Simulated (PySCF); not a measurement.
# C6H11N at 2 levels of theory: results, times and hardware

C6H11N (SMILES CC(C)(C)CC#N) has 18 atoms, and is taken here as neutral and with spin multiplicity 1. An NMR calculation at the PBE0/pcSseg-1 level (174 basis functions) finished in 23 s in PySCF, on 1 thread of an Arm Neoverse V1.

Neighbour distances: C–N 1.14 Å, C–C 1.44 to 1.54 Å, C–H 1.09 Å. NMR calculations with field gradients, computed with PySCF 2.14.0 (with in-house routines). Settings: density fitting. Each one ran with 1 thread of an Arm Neoverse V1.
- BLYP (6-31G*, 120 functions): 22 s; mean C shielding 146.0 ppm, mean H shielding 31.06 ppm, HOMO–LUMO gap 7.61 eV
- PBE0 (pcSseg-1, 174 functions): 23 s; mean C shielding 140.1 ppm, mean H shielding 30.40 ppm, HOMO–LUMO gap 9.76 eV

No ratio is drawn from the two times, since the runs differ in settings.

Times are wall-clock times, each measured once on a shared host, where other jobs can slow it. The results hold for the settings shown, and need not be converged.
